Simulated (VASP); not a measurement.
# How long does r²SCAN take for LuB2Ge2?

The system is a crystal of composition LuB2Ge2. A run at the r²SCAN level (10 atoms, 3×3×5 k mesh) finished in 6.2 min in VASP, with 1 MPI rank on an Intel Xeon.

Cell: 10 atoms, space group P4/mbm, edges of 5.921, 5.921 and 3.836 Å, angles of 90°, 13.45 Å³ per atom. Single points with forces and stress, run with VASP 6.6.1. Settings: a 3×3×5 k mesh; no spin polarisation. Each one ran with 1 MPI rank on an Intel Xeon.

| Method | Basis | Gap (eV) | Pressure (GPa) | Largest force (eV/Å) | Wall time | Notes |
| --- | --- | --- | --- | --- | --- | --- |
| revPBE | PAW (B, Ge_d, Lu), 600 eV | none | 63.2 | 1.122 | 1.8 min |  |
| r²SCAN | PAW (B, Ge_d, Lu), 660 eV | none | 59.4 | 1.250 | 6.2 min | also fields on a grid |

No ratio is drawn from the two times, since the runs differ in settings. The forces show that the atoms are well away from equilibrium. The time of r²SCAN includes a first step with PBE, which took 2.1 min.

Each step of the r²SCAN run was launched with `mpirun -np 1 vasp_std > vasp.out`.

Times are wall-clock times, each measured once on a shared host, where other jobs can slow it. The results hold for the settings shown, and need not be converged.
